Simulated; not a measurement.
# Timings for MoSOF2: MP2 and CCSD(T)

MoSOF2 has 5 atoms, and is taken here as neutral and with spin multiplicity 3, which need not be its ground state. A run at the CCSD(T)/def2-SVP level (91 basis functions) needed 28 s, on 2 threads of an AMD EPYC 9B45 (Zen 5). Every run below took under a minute.

Neighbour distances include: Mo–S 2.27 Å, Mo–F 1.86 Å, Mo–O 1.98 Å, S–F 1.66 Å. Single points, computed with an electronic-structure code. Settings: unrestricted; core potential. Each run used 2 threads of an AMD EPYC 9B45 (Zen 5).
- MP2 (def2-TZVPP, 191 functions; 8 frozen orbitals): 30 s; energy −740.29216 hartree, correlation energy −1.35490 hartree
- CCSD(T) (def2-SVP, 91 functions; 8 frozen orbitals): 28 s; energy −739.41201 hartree, correlation energy −1.01535 hartree

No cost ratio is given, since the runs differ in settings. ⟨S²⟩ of the unrestricted determinant reaches 2.62, against 2.00 for a pure spin state.

The CCSD(T)/def2-SVP run was launched with `dft run input.yaml --threads 2 --pin off --max-ram 5220MiB --events-out events.jsonl --progress --plain --runs-dir runs`.

Times are wall-clock times, each measured once on a shared host, where other jobs can slow it. The times of the program are those of a development build of December 2026. Unless noted, its times include a search for a lower state from other starts. The results hold for the settings shown, and need not be converged.
